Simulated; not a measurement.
# How long does r²SCAN take for CH6ClGaSn?

CH6ClGaSn has 10 atoms, and is taken here as neutral and with spin multiplicity 1. A run at the r²SCAN-D4/def2-SVP level (120 basis functions) finished in 1.7 s, on 2 threads of an Intel Xeon 6975P-C (Granite Rapids).

Neighbour distances include: Sn–Cl 2.71 Å, Ga–Cl 2.12 Å, Ga–C 2.02 Å, Sn–H 1.78 Å. Single points, computed with an electronic-structure code. Hardware for each run: 2 threads of an Intel Xeon 6975P-C (Granite Rapids).

| Method | Basis | Energy (hartree) | HOMO–LUMO gap (eV) | Wall time | Notes |
| --- | --- | --- | --- | --- | --- |
| r²SCAN-D4 | def2-SVP (120 functions) | −2640.67238 | 2.68 | 1.7 s | no search from other starts; core potential |
| HF | STO-3G (65 functions) | −8359.64234 | – | 0.62 s |  |

No ratio is drawn from the two times, since the runs differ in settings.

The r²SCAN-D4/def2-SVP run was launched with `dft run input.yaml --threads 2 --pin off --max-ram 4350MiB --events-out events.jsonl --progress --plain --runs-dir runs`.

Times are wall-clock times, each measured once on a host shared with other jobs, which makes it rough. The program was a development build of December 2026, and later builds may differ in speed. Unless noted, its times include a search for a lower state from other starts. Results belong to these settings; their convergence is not shown here.
